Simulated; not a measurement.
# The cost of calculations on YbAg2F2

The system is a crystal of composition YbAg2F2. A run at the r²SCAN level (5 atoms, 8×8×6 k mesh) needed 2.2 min, on 1 thread of an Intel Xeon 6975P-C (Granite Rapids). Every run below took under five minutes.

Cell: 5 atoms, space group P-4m2, edges of 3.982, 3.982 and 7.236 Å, angles of 90°, 22.95 Å³ per atom. Single points with forces, stress and populations, computed with an electronic-structure code. Settings: an 8×8×6 k mesh; spin-polarised. Each run used 1 thread of an Intel Xeon 6975P-C (Granite Rapids).
- PBE (plane waves to 420 eV with PAW; also bands on a path, DOS, Bader charges and fields on a grid): 2.9 min; no gap, pressure 0.0 GPa, largest force 0.000 eV/Å, net moment 0.18 μB
- r²SCAN (plane waves to 500 eV with PAW): 2.2 min; no gap, pressure −2.2 GPa, largest force 0.085 eV/Å, net moment 0.21 μB

No cost ratio is given, since the runs differ in settings.

The r²SCAN run was launched with `dft run input.yaml --threads 1 --pin off --max-ram 2560MiB --backend cpu --events-out ev --progress --plain --runs-dir out`.

Times are wall-clock times, each measured once on a host shared with other jobs, which makes it rough. The times of the program are those of a development build of December 2026. With spin, its times can include a search for a lower state. Some runs may not have reached the lowest state. Results belong to these settings; their convergence is not shown here.
